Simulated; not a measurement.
# C4H6CuN2 at 3 levels of theory: results, times and hardware

C4H6CuN2 has 13 atoms, and is taken here with a charge of +1 and with spin multiplicity 3, which need not be its ground state. A run at the PBE0-D4/def2-TZVP level (267 basis functions) took 4.2 min, on 4 threads of an Arm Neoverse V1. Every run below took under five minutes.

Neighbour distances: Cu–N 1.86 Å, C–N 1.15 Å, C–C 1.44 Å, C–H 1.10 Å. Single points, run with an electronic-structure code. Settings: def2-TZVP (267 functions); unrestricted; no search from other starts. Each run used 4 threads of an Arm Neoverse V1.
- PBE-D4 (started from an earlier run): 49 s; energy −1905.22747 hartree
- r²SCAN-D4 (started from an earlier run): 1.9 min; energy −1905.63379 hartree
- PBE0-D4: 4.2 min; energy −1905.23684 hartree

No ratio to PBE-D4 is drawn for r²SCAN-D4 or PBE0-D4, because of different settings or a start from an earlier run.

The PBE0-D4 run was launched with `dft run in.yaml --threads 4 --pin off --events-out ev --progress --plain --max-ram 4787MiB`.

Each time is the wall time of a single run on a host shared with other jobs, which makes it rough. The times of the program are those of a development build of December 2026. Results belong to these settings; their convergence is not shown here.
